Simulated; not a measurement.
Ga3HO5 at 3 levels of theory: results, times and hardware

Ga3HO5 has 9 atoms, and is taken here as neutral and with spin multiplicity 3, which need not be its ground state. A run at the PBE0-D4/def2-TZVP level (305 basis functions) finished in 34 s, on 4 threads of an Arm Neoverse V1. Every run below took under a minute.

Neighbour distances: Ga–Ga 2.54 to 2.94 Å, Ga–O 1.79 to 1.99 Å, O–O 1.39 Å, O–H 0.98 Å. Single points, run with an electronic-structure code. Settings: def2-TZVP (305 functions); unrestricted; no search from other starts. Each one ran with 4 threads of an Arm Neoverse V1.

Method     Energy (hartree)  Wall time  Notes
PBE-D4     −6150.24999       13 s       started from an earlier run
r²SCAN-D4  −6151.27742       29 s       started from an earlier run
PBE0-D4    −6150.31787       34 s

No ratio to PBE-D4 is drawn for r²SCAN-D4 or PBE0-D4, because of different settings or a start from an earlier run.

The PBE0-D4 run was launched with:
    dft run in.yaml --threads 4 --pin off --events-out ev --progress --plain --max-ram 4787MiB

Each time is the wall time of a single run on a shared host, where other jobs can slow it. The times of the program are those of a development build of December 2026. The results hold for the settings shown, and need not be converged.
